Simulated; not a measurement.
# Ti27N27H2O: results and run times by method

The system is a slab of composition Ti27N27H2O. A run at the r²SCAN+rVV10 level (57 atoms, 3×3×1 k mesh) finished in 12 s, on one NVIDIA H100 GPU and 4 threads of an AMD EPYC 7R13 (Zen 3). Every run below took under a minute.

Cell: 57 atoms, edges of 8.994, 8.994 and 19.740 Å, angles of 90°. Single points with forces, computed with an electronic-structure code. Settings: a 3×3×1 k mesh; no spin polarisation. Hardware for each run: one NVIDIA H100 GPU and 4 threads of an AMD EPYC 7R13 (Zen 3).

| Method | Basis | Gap (eV) | Largest force (eV/Å) | Wall time |
| --- | --- | --- | --- | --- |
| PBEsol | PAW, 420 eV | none | 2.442 | 3.1 s |
| RPBE | PAW, 420 eV | none | 2.002 | 5.0 s |
| r²SCAN+rVV10 | PAW, 500 eV | none | 2.165 | 12 s |

No ratio to PBEsol is drawn for r²SCAN+rVV10, since the runs differ in settings. The forces show that the atoms are well away from equilibrium.

Each time is the wall time of a single run on a shared host, where other jobs can slow it. Other jobs may have used the GPU too. The program was a development build of December 2026, and later builds may differ in speed. Results belong to these settings; their convergence is not shown here.
